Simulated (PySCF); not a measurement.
# C8H8O5 at 3 levels of theory: results, times and hardware

C8H8O5 (SMILES O=C(O)C(O)c1ccc(O)c(O)c1) has 21 atoms, and is taken here as neutral and with spin multiplicity 1. An NMR calculation at the B3LYP/pcSseg-1 level (261 basis functions) needed 81 s in PySCF, on 1 thread of an Intel Xeon at 2.3 GHz.

Neighbour distances: C–O 1.21 to 1.40 Å, C–C 1.38 to 1.52 Å, O–H 0.96 to 0.97 Å, C–H 1.08 to 1.10 Å. NMR calculations, run with PySCF 2.14.0 (with in-house routines). Settings: pcSseg-1 (261 functions); density fitting. Each one ran with 1 thread of an Intel Xeon at 2.3 GHz.
- PBE: 2.2 min; mean C shielding 52.3 ppm, mean H shielding 26.07 ppm, HOMO–LUMO gap 3.74 eV
- B3LYP: 81 s; mean C shielding 48.6 ppm, mean H shielding 26.18 ppm, HOMO–LUMO gap 5.36 eV
- PBE0: 1.8 min; mean C shielding 54.8 ppm, mean H shielding 26.00 ppm, HOMO–LUMO gap 5.79 eV

At the same numerical settings on the same kind of machine, B3LYP took about 0.62 times as long as PBE. A ratio under one can come from fewer iterations or a quieter host. No ratio to PBE is drawn for PBE0, because of possibly different loads on the hosts.

Times are wall-clock times, each measured once on a shared host, where other jobs can slow it. Results belong to these settings; their convergence is not shown here.
